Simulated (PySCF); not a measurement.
C2H8BOP at 4 levels of theory: results, times and hardware

C2H8BOP (SMILES CCOBP) has 13 atoms, and is taken here as neutral and with spin multiplicity 1. An NMR calculation at the B3LYP/pcSseg-2 level (299 basis functions) took 35 s in PySCF, on 1 thread of an Arm Neoverse V2.

Neighbour distances include: B–P 1.93 Å, C–O 1.42 Å, B–O 1.34 Å, C–C 1.51 Å. NMR calculations, computed with PySCF 2.14.0 (with in-house routines). Settings: pcSseg-2 (299 functions); density fitting.

Method  Mean C shielding (ppm)  Mean H shielding (ppm)  HOMO–LUMO gap (eV)  Wall time  Hardware
KT3     136.6                   28.52                   4.68                42 s       1 thread, Arm Neoverse V2
PBE     133.7                   28.26                   4.56                42 s       1 thread, Arm Neoverse V2
B3LYP   134.1                   28.56                   6.21                35 s       1 thread, Arm Neoverse V2
PBE0    139.9                   28.39                   6.63                35 s       1 thread, Intel Xeon Platinum 8488C (Sapphire Rapids)

At the same numerical settings on the same kind of machine, B3LYP took about 0.83 times as long as PBE. A ratio under one can come from fewer iterations or a quieter host. No ratio to PBE is drawn for PBE0, since the runs differ in hardware.

Each time is the wall time of a single run on a host shared with other jobs, which makes it rough. Results belong to these settings; their convergence is not shown here.
